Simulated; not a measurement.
How long does CCSD(T) take for GeNH7?

GeNH7 (SMILES N.[GeH4]) has 9 atoms, and is taken here as neutral and with spin multiplicity 1. A run at the CCSD(T)/def2-TZVPPD level (210 basis functions) took 49 s, on 4 threads of an Arm Neoverse V2. Every run below took under a minute.

Neighbour distances: Ge–H 1.53 to 1.54 Å, N–H 1.01 Å. No bond of normal length joins NH3 and GeH4, which come within 3.13 Å. Single points, run with an electronic-structure code. Each one ran with 4 threads of an Arm Neoverse V2.

Method     Basis                        Energy (hartree)  Correlation energy (hartree)  HOMO–LUMO gap (eV)  Wall time  Notes
PBE-D4     def2-TZVPPD (210 functions)  −2135.57657       –                             –                   1.1 s
revPBE-D4  def2-TZVPPD (210 functions)  −2135.80696       –                             –                   1.4 s
B97M-V     def2-TZVPPD (210 functions)  −2135.58061       –                             –                   5.5 s
r²SCAN-D4  def2-TZVPPD (210 functions)  −2135.92807       –                             –                   2.1 s
HF         STO-3G (30 functions)        −2109.52855       –                             –                   0.10 s
B3LYP-D4   def2-TZVPPD (210 functions)  −2136.03946       –                             –                   2.6 s
HSE06-D4   def2-TZVPPD (210 functions)  −2135.63791       –                             –                   5.5 s
PBE0-D4    def2-TZVPPD (210 functions)  −2135.64168       –                             7.84                2.1 s
B2PLYP     def2-TZVPPD (210 functions)  −2135.55325       –                             –                   3.6 s      10 frozen orbitals
MP2        def2-QZVPPD (389 functions)  −2134.74473       −0.79833                      –                   15 s       10 frozen orbitals
CCSD(T)    def2-TZVPPD (210 functions)  −2134.47094       −0.56922                      –                   49 s       10 frozen orbitals

On like hardware and at like settings, CCSD(T)/def2-TZVPPD took about 8.9 times as long as B97M-V/def2-TZVPPD. No ratio to B97M-V/def2-TZVPPD is drawn for the other higher levels, because of different settings or possibly different loads on the hosts. A busy host probably lengthened the run of HSE06-D4/def2-TZVPPD.

The CCSD(T)/def2-TZVPPD run was launched with:
    dft run in.yaml --threads 4 --pin off --events-out ev --progress --plain --max-ram 9574MiB

Times are wall-clock times, each measured once on a host shared with other jobs, which makes it rough. The times of the program are those of a development build of December 2026. Unless noted, its times include a search for a lower state from other starts. The results hold for the settings shown, and need not be converged.
